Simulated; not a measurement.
# C4H2FNO2: results and run times by method

C4H2FNO2 (SMILES O=Cc1ncc(F)o1) has 10 atoms, and is taken here as neutral and with spin multiplicity 1. A run at the r²SCAN-D4/def2-SVP level (122 basis functions) needed 1.9 s, on 2 threads of an Intel Xeon at 2.7 GHz.

Neighbour distances include: C–F 1.31 Å, C–O 1.20 to 1.36 Å, C–N 1.31 to 1.35 Å, C–C 1.37 to 1.46 Å. Single points, computed with an electronic-structure code. Hardware for each run: 2 threads of an Intel Xeon at 2.7 GHz.
- r²SCAN-D4 (def2-SVP, 122 functions; no search from other starts): 1.9 s; energy −458.05411 hartree
- HF (STO-3G, 42 functions): 0.39 s; energy −450.18996 hartree

No cost ratio is given, since the runs differ in settings.

The r²SCAN-D4/def2-SVP run was launched with `dft run input.yaml --threads 2 --pin off --max-ram 4350MiB --events-out events.jsonl --progress --plain --runs-dir runs`.

Times are wall-clock times, each measured once on a host shared with other jobs, which makes it rough. The times of the program are those of a development build of December 2026. Unless noted, its times include a search for a lower state from other starts. Results belong to these settings; their convergence is not shown here.
